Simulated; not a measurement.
How long does r²SCAN take for Ta4OsRu3?

The system is a crystal of composition Ta4OsRu3. A relaxation of cell and atoms at the r²SCAN level (8 atoms, 8×8×8 k mesh) took 3.7 min, on 1 thread of an Intel Xeon at 2.5 GHz (Skylake/Cascade Lake).

Starting cell: 8 atoms, space group Im-3m, edges of 5.471 Å, angles of 109.5°, 15.76 Å³ per atom. Relaxation of cell and atoms, run with an electronic-structure code. Settings: plane waves to 500 eV with PAW; an 8×8×8 k mesh; no spin polarisation. r²SCAN took 3.7 min on 1 thread of an Intel Xeon at 2.5 GHz (Skylake/Cascade Lake). Result: relaxed volume 15.77 Å³/atom, no gap.

Starting cell: 8 atoms, space group Im-3m, edges of 5.446 Å, angles of 109.5°, 15.54 Å³ per atom. Relaxation of cell and atoms, run with an electronic-structure code. Settings: plane waves to 420 eV with PAW; an 8×8×8 k mesh; no spin polarisation. PBEsol took 71 s on 1 thread of an Arm Neoverse V1. Result: relaxed volume 15.55 Å³/atom, no gap.

The r²SCAN run was launched with:
    dft run input.yaml --threads 1 --pin off --max-ram 2560MiB --backend cpu --events-out ev --progress --plain --runs-dir out

Each time is the wall time of a single run on a shared host, where other jobs can slow it. The times of the program are those of a development build of December 2026. The results hold for the settings shown, and need not be converged.
